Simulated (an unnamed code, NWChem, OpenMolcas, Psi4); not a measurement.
# Timings for BSiH5: PBE, CCSD(T) and more

BSiH5 (SMILES B[SiH3]) has 7 atoms, and is taken here as neutral and with spin multiplicity 1. A run at the CCSD(T)/def2-TZVP level (98 basis functions) took 12 s in the unnamed code, on 1 thread of an Arm Neoverse V1.

Neighbour distances: B–Si 2.01 Å, Si–H 1.49 Å, B–H 1.19 to 1.20 Å. Single points, computed with the unnamed code.

| Method | Basis | Energy (hartree) | Correlation energy (hartree) | HOMO–LUMO gap (eV) | Wall time | Hardware | Notes |
| --- | --- | --- | --- | --- | --- | --- | --- |
| PBE | def2-TZVP (98 functions) | −317.09709 | – | 3.74 | 5.1 s | 1 thread, Arm Neoverse V1 |  |
| SVWN5 | def2-TZVP (98 functions) | −315.80153 | – | 3.54 | 3.6 s | 1 thread, Arm Neoverse V1 |  |
| r²SCAN | def2-TZVP (98 functions) | −317.25578 | – | 4.37 | 9.0 s | 1 thread, Arm Neoverse V1 |  |
| HF | def2-TZVP (98 functions) | −316.50069 | – | 12.47 | 2.3 s | 1 thread, Arm Neoverse V1 |  |
| B3LYP | def2-TZVP (98 functions) | −317.34389 | – | 5.58 | 5.7 s | 1 thread, Arm Neoverse V1 |  |
| HSE06 | def2-TZVP (98 functions) | −317.13124 | – | 5.20 | 6.0 s | 1 thread, Arm Neoverse V1 |  |
| PBE0 | def2-TZVP (98 functions) | −317.14068 | – | 5.99 | 5.7 s | 1 thread, Arm Neoverse V1 |  |
| PBE-QIDH | def2-TZVP (98 functions) | −317.04626 | – | – | 7.8 s | 1 thread, Arm Neoverse V1 | 6 frozen orbitals |
| MP2 | def2-TZVP (98 functions) | −316.71938 | −0.21870 | – | 2.6 s | 1 thread, Arm Neoverse V1 | 6 frozen orbitals |
| RPA@PBE | def2-TZVP (98 functions) | −316.93478 | −0.46059 | – | 9.0 s | 1 thread, Arm Neoverse V1 | 6 frozen orbitals |
| CCSD(T) | def2-TZVP (98 functions) | −316.77235 | −0.27167 | – | 12 s | 1 thread, Arm Neoverse V1 | 6 frozen orbitals |
| CCSDT | STO-3G (19 functions) | −312.95338 | −0.11089 | – | 0.22 s | 1 thread, Arm Neoverse V2 | 6 frozen orbitals |
| CCSDT(Q) | STO-3G (19 functions) | −312.95341 | −0.11092 | – | 0.24 s | 1 thread, Arm Neoverse V2 | 6 frozen orbitals |
| CCSDTQ | STO-3G (19 functions) | −312.95342 | −0.11093 | – | 3.3 s | 1 thread, Arm Neoverse V2 | 6 frozen orbitals |
| full CI | STO-3G (19 functions) | −312.95342 | – | – | 13 s | 1 thread, Arm Neoverse V2 | 6 frozen orbitals |

With matching settings and hardware, PBE-QIDH/def2-TZVP took about 1.5 times as long as PBE/def2-TZVP, MP2/def2-TZVP about 0.51 times and RPA@PBE/def2-TZVP about 1.8 times. A ratio under one can come from fewer iterations or a quieter host. No ratio to PBE/def2-TZVP is drawn for some of the others, since the runs differ in hardware or settings. MP2/def2-TZVP gives 81 % of the correlation energy of CCSD(T)/def2-TZVP.

The geometry is the same as above. Single points, computed with Psi4 1.11. Settings: def2-TZVP (98 functions).

| Method | Energy (hartree) | Correlation energy (hartree) | HOMO–LUMO gap (eV) | Dipole (D) | Hardware | Notes |
| --- | --- | --- | --- | --- | --- | --- |
| PBE | −317.09709 | – | 3.74 | 0.29 | 1 thread, AMD EPYC 9B45 (Zen 5) | also forces |
| r²SCAN | −317.25576 | – | 4.37 | 0.34 | 1 thread, AMD EPYC 9B45 (Zen 5) | also forces |
| HF | −316.50069 | – | 12.47 | 0.49 | 1 thread, AMD EPYC 9B45 (Zen 5) | also forces |
| PBE0 | −317.14068 | – | 5.99 | 0.37 | 1 thread, AMD EPYC 7R43 (Zen 3) |  |
| B2PLYP | −317.14866 | – | – | – | 1 thread, Intel Xeon Platinum 8259CL (Cascade Lake) | 6 frozen orbitals; density fitting for correlation |
| MP2 | −316.71938 | −0.21870 | – | – | 1 thread, AMD EPYC 9B45 (Zen 5) | 6 frozen orbitals |
| MP3 | −316.75782 | −0.25713 | – | – | 1 thread, Intel Xeon Platinum 8259CL (Cascade Lake) | 6 frozen orbitals |
| CCSD | −316.76506 | −0.26437 | – | – | 1 thread, AMD EPYC 9B45 (Zen 5) | 6 frozen orbitals |

MP2 gives 83 % of the correlation energy of CCSD.

The geometry is the same as above. Single points, run with OpenMolcas 26.06. Settings: def2-TZVP (98 functions). Hardware for each run: 1 thread of an Intel Xeon 6975P-C (Granite Rapids).

| Method | Energy (hartree) | Correlation energy (hartree) | HOMO–LUMO gap (eV) | Dipole (D) | Notes |
| --- | --- | --- | --- | --- | --- |
| PBE | −317.09709 | – | 3.74 | 0.29 | also forces |
| r²SCAN | −317.25580 | – | 4.37 | 0.34 | also forces |
| HF | −316.50069 | – | 12.47 | 0.49 | also forces |
| B3LYP | −317.34389 | – | 5.58 | 0.37 | also forces |
| B2PLYP | −317.14871 | – | – | – | 6 frozen orbitals |
| MP2 | −316.71938 | −0.21870 | – | – | 6 frozen orbitals |
| CCSD(T) | −316.77235 | −0.27167 | – | – | 6 frozen orbitals; Cholesky decomposition |

The geometry is the same as above. Single points, computed with NWChem 7.3.0.

| Method | Basis | Energy (hartree) | Correlation energy (hartree) | HOMO–LUMO gap (eV) | Dipole (D) | Hardware | Notes |
| --- | --- | --- | --- | --- | --- | --- | --- |
| SVWN5 | def2-TZVP (98 functions) | −315.80153 | – | – | 0.25 | 1 thread, Intel Xeon at 2.3 GHz | also forces |
| r²SCAN-D3(BJ) | STO-3G (19 functions) | −313.58149 | – | – | 0.03 | 1 thread, AMD EPYC 7B13 (Zen 3) |  |
| HF | def2-TZVP (98 functions) | −316.50069 | – | 12.47 | 0.49 | 1 thread, Intel Xeon at 2.3 GHz | also forces |
| PBE0 | def2-TZVP (98 functions) | −317.14068 | – | – | – | 1 thread, Intel Xeon at 2.3 GHz | also forces |
| MP2 | def2-TZVP (98 functions) | −316.71938 | −0.21870 | – | – | 1 thread, Intel Xeon at 2.3 GHz | 6 frozen orbitals; also forces |
| CCSD(T) | def2-TZVP (98 functions) | −316.77235 | −0.27167 | – | – | 1 thread, Intel Xeon at 2.3 GHz | 6 frozen orbitals |

MP2/def2-TZVP gives 81 % of the correlation energy of CCSD(T)/def2-TZVP.

The CCSD(T)/def2-TZVP (unnamed code) run was launched with `dft run run.yaml --threads 1 --pin off --max-ram 3480MiB --events-out events.jsonl --progress --plain --runs-dir runs`.

Each time is the wall time of a single run on a shared host, where other jobs can slow it. The times of the unnamed code are those of a development build of December 2026. Unless noted, its times include a search for a lower state from other starts. Results belong to these settings; their convergence is not shown here.
